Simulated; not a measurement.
# The cost of calculations on CO3

CO3 (SMILES O=C([O-])[O-]) has 4 atoms, and is taken here with a charge of −2 and with spin multiplicity 1. A geometry optimisation at the MP2/def2-TZVPPD level (157 basis functions) finished in 58 s, on 2 threads of an Intel Xeon at 2.5 GHz (Skylake/Cascade Lake).

Neighbour distances at the start: C–O 1.30 Å. Geometry optimisations, computed with an electronic-structure code. Settings: def2-TZVPPD (157 functions). Hardware for each run: 2 threads of an Intel Xeon at 2.5 GHz (Skylake/Cascade Lake).
- PBE-D4: 70 s; energy −263.53905 hartree
- r²SCAN-D4: 1.8 min; energy −263.66986 hartree
- B3LYP-D4: 50 s; energy −263.80708 hartree
- B2PLYP (4 frozen orbitals): 2.3 min; energy −263.63194 hartree
- MP2 (4 frozen orbitals): 58 s; energy −263.30685 hartree, correlation energy −0.89092 hartree

No ratio to PBE-D4 is drawn for the higher levels, because of different settings or possibly different numbers of steps.

The MP2 run was launched with `dft run input.yaml --threads 2 --pin off --max-ram 5120MiB --backend cpu --events-out ev --progress --plain --runs-dir out`.

Times are wall-clock times, each measured once on a shared host, where other jobs can slow it. The times of the program are those of a development build of December 2026. Unless noted, its times include a search for a lower state from other starts. The results hold for the settings shown, and need not be converged.
